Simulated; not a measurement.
# BSnSiH6Cl at 2 levels of theory: results, times and hardware

BSnSiH6Cl (SMILES [BH3-][SnH+][SiH2]Cl) has 10 atoms, and is taken here as neutral and with spin multiplicity 1. A run at the r²SCAN-D4/def2-SVP level (106 basis functions) took 2.1 s, on 2 threads of an AMD EPYC 7R43 (Zen 3). Every run below took under ten seconds.

Neighbour distances include: Sn–Si 2.68 Å, B–Sn 2.40 Å, Si–Cl 2.06 Å, Sn–H 1.85 Å. Single points, run with an electronic-structure code. Each run used 2 threads of an AMD EPYC 7R43 (Zen 3).

| Method | Basis | Energy (hartree) | HOMO–LUMO gap (eV) | Wall time | Notes |
| --- | --- | --- | --- | --- | --- |
| r²SCAN-D4 | def2-SVP (106 functions) | −992.17423 | 2.45 | 2.1 s | no search from other starts; core potential |
| HF | STO-3G (56 functions) | −6731.34372 | – | 0.73 s |  |

No cost ratio is given, since the runs differ in settings.

The r²SCAN-D4/def2-SVP run was launched with `dft run input.yaml --threads 2 --pin off --max-ram 4350MiB --events-out events.jsonl --progress --plain --runs-dir runs`.

Times are wall-clock times, each measured once on a shared host, where other jobs can slow it. The times of the program are those of a development build of December 2026. Unless noted, its times include a search for a lower state from other starts. Results belong to these settings; their convergence is not shown here.
